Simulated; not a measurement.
# The cost of calculations on H2O2Cl

H2O2Cl (SMILES OO.[Cl-]) has 5 atoms, and is taken here with a charge of −1 and with spin multiplicity 1. A run at the CCSD(T)/def2-TZVPPD level (165 basis functions) took 12 s, on 2 threads of an AMD EPYC 9R45 (Zen 5).

Neighbour distances: O–O 1.44 Å, O–H 0.99 Å. No bond of normal length joins Cl and H2O2, which come within 2.15 Å. Single points, computed with an electronic-structure code. Hardware for each run: 2 threads of an AMD EPYC 9R45 (Zen 5).

| Method | Basis | Energy (hartree) | Correlation energy (hartree) | Wall time | Notes |
| --- | --- | --- | --- | --- | --- |
| PBE-D4 | def2-TZVPPD (165 functions) | −611.60452 | – | 0.70 s |  |
| revPBE-D4 | def2-TZVPPD (165 functions) | −611.82143 | – | 0.70 s |  |
| B97M-V | def2-TZVPPD (165 functions) | −611.76912 | – | 2.0 s |  |
| r²SCAN-D4 | def2-TZVPPD (165 functions) | −611.83521 | – | 1.1 s |  |
| HF | STO-3G (21 functions) | −603.28526 | – | 0.05 s |  |
| B3LYP-D4 | def2-TZVPPD (165 functions) | −611.96495 | – | 1.1 s |  |
| HSE06-D4 | def2-TZVPPD (165 functions) | −611.61434 | – | 1.0 s |  |
| ωB97M-V | def2-TZVPPD (165 functions) | −611.87055 | – | 2.4 s |  |
| B2PLYP | def2-TZVPPD (165 functions) | −611.71424 | – | 1.6 s | 7 frozen orbitals |
| MP2 | def2-QZVPPD (277 functions) | −611.22660 | −0.77148 | 3.7 s | 7 frozen orbitals |
| CCSD(T) | def2-TZVPPD (165 functions) | −611.20041 | −0.76332 | 12 s | 7 frozen orbitals |

At the same numerical settings on the same kind of machine, ωB97M-V/def2-TZVPPD took about 1.2 times as long as B97M-V/def2-TZVPPD, B2PLYP/def2-TZVPPD about 0.78 times and CCSD(T)/def2-TZVPPD about 5.6 times. A ratio under one can come from fewer iterations or a quieter host. No ratio to B97M-V/def2-TZVPPD is drawn for MP2/def2-QZVPPD, since the runs differ in settings.

The CCSD(T)/def2-TZVPPD run was launched with `dft run in.yaml --threads 2 --pin off --events-out ev --progress --plain --max-ram 5222MiB`.

Times are wall-clock times, each measured once on a shared host, where other jobs can slow it. The times of the program are those of a development build of December 2026. Unless noted, its times include a search for a lower state from other starts. Results belong to these settings; their convergence is not shown here.
